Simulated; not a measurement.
BGeOF: results and run times by method

BGeOF (SMILES F[B]1[O][Ge]1) has 4 atoms, and is taken here as neutral and with spin multiplicity 3, which need not be its ground state. A run at the CCSD(T)/def2-TZVPP level (141 basis functions) finished in 3.0 min, on 1 thread of an AMD EPYC (Zen 3).

Neighbour distances: Ge–O 2.20 Å, B–Ge 2.14 Å, B–F 1.31 Å, B–O 1.26 Å. Single points, computed with an electronic-structure code. Settings: unrestricted. Each run used 1 thread of an AMD EPYC (Zen 3).

Method     Basis                    Energy (hartree)  Wall time  Notes
r²SCAN-D4  def2-SVP (74 functions)  −2276.43841       6.6 s      no search from other starts
HF         STO-3G (33 functions)    −2247.99401       1.2 s

No cost ratio is given, since the runs differ in settings.

Another geometry was used too. Neighbour distances: Ge–O 2.11 Å, B–Ge 2.19 Å, B–F 1.30 Å, B–O 1.28 Å. Single point, run with an electronic-structure code. Settings: def2-TZVPP (141 functions); unrestricted. CCSD(T) (12 frozen orbitals) took 3.0 min on 1 thread of an AMD EPYC (Zen 3). Result: energy −2275.29196 hartree, correlation energy −0.80300 hartree.

Another geometry was used too. Neighbour distances: Ge–O 1.92 Å, B–Ge 2.01 Å, B–F 1.32 Å, B–O 1.34 Å. Single point, run with an electronic-structure code. Settings: def2-TZVPD (171 functions); unrestricted. PBE0 took 21 s on 1 thread of an AMD EPYC (Zen 3). Result: energy −2276.55773 hartree.

The CCSD(T)/def2-TZVPP run was launched with:
    dft run input.yaml --threads 1 --pin off --max-ram 2610MiB --events-out events.jsonl --progress --plain --runs-dir runs

Times are wall-clock times, each measured once on a shared host, where other jobs can slow it. The program was a development build of December 2026, and later builds may differ in speed. Unless noted, its times include a search for a lower state from other starts. Results belong to these settings; their convergence is not shown here.
